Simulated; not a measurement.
# The cost of calculations on C2H9OPSi2

C2H9OPSi2 (SMILES C=C[SiH2]O[SiH2]P) has 15 atoms, and is taken here as neutral and with spin multiplicity 1. A run at the CCSD(T)/def2-SVP level (141 basis functions) needed 18 s, on 4 threads of an Arm Neoverse V1.

Neighbour distances include: Si–P 2.27 Å, Si–O 1.68 Å, Si–C 1.87 Å, C–C 1.35 Å. Single points, run with an electronic-structure code. Each one ran with 4 threads of an Arm Neoverse V1.
- MP2 (def2-TZVPP, 345 functions; 18 frozen orbitals): 10 s; energy −1075.57796 hartree, correlation energy −0.96140 hartree
- CCSD(T) (def2-SVP, 141 functions; 18 frozen orbitals): 18 s; energy −1074.97449 hartree, correlation energy −0.87166 hartree

No ratio is drawn from the two times, since the runs differ in settings.

Another geometry was used too. Neighbour distances include: Si–P 2.25 Å, Si–O 1.61 to 1.63 Å, Si–C 1.88 Å, C–C 1.32 Å. Single point, run with an electronic-structure code. Settings: def2-SVP (141 functions); no search from other starts. r²SCAN-D4 took 2.5 s on 4 threads of an Arm Neoverse V1. Result: energy −1076.66598 hartree.

The CCSD(T)/def2-SVP run was launched with `dft run input.yaml --threads 4 --pin off --max-ram 7830MiB --events-out events.jsonl --progress --plain --runs-dir runs`.

Each time is the wall time of a single run on a shared host, where other jobs can slow it. The times of the program are those of a development build of December 2026. Unless noted, its times include a search for a lower state from other starts. The results hold for the settings shown, and need not be converged.
